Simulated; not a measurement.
# MoAl31As32 at 2 levels of theory: results, times and hardware

The system is a supercell of composition MoAl31As32 with a charge of +3 per cell. A run at the HSE06 level (64 atoms, 1×1×1 shifted k mesh) took 24 s, on one NVIDIA GB200 GPU and 8 threads of an Arm Neoverse V2.

Cell: 64 atoms, edges of 11.348 Å, angles of 90°, 22.83 Å³ per atom. Single point with forces, populations and analysis of states, run with an electronic-structure code. Settings: plane waves to 420 eV with PAW; a 1×1×1 shifted k mesh; no spin polarisation; symmetry off. HSE06 took 24 s on one NVIDIA GB200 GPU and 8 threads of an Arm Neoverse V2. Result: gap 0.84 eV, largest force 0.137 eV/Å.

Starting cell: 64 atoms, edges of 11.348 Å, angles of 90°, 22.83 Å³ per atom. Its atoms' positions may differ from those above. Relaxation of the atoms, run with an electronic-structure code. Further output: populations. Settings: plane waves to 420 eV with PAW; a 1×1×1 shifted k mesh; no spin polarisation; symmetry off. PBEsol took 4.3 s on one NVIDIA GB200 GPU and 8 threads of an Arm Neoverse V2. Result: gap 0.46 eV.

The HSE06 run was launched with `dft run in.yaml --threads 8 --pin off --max-ram 118750MiB --runs-dir r --events-out ev --progress --plain --backend cuda --devices 0, --max-vram 170GiB`.

Times are wall-clock times, each measured once on a host shared with other jobs, which makes it rough. Other jobs may have used the GPU too. The program was a development build of December 2026, and later builds may differ in speed. Gaps lie between the cell's highest filled and lowest empty level on the k mesh. Results belong to these settings; their convergence is not shown here.
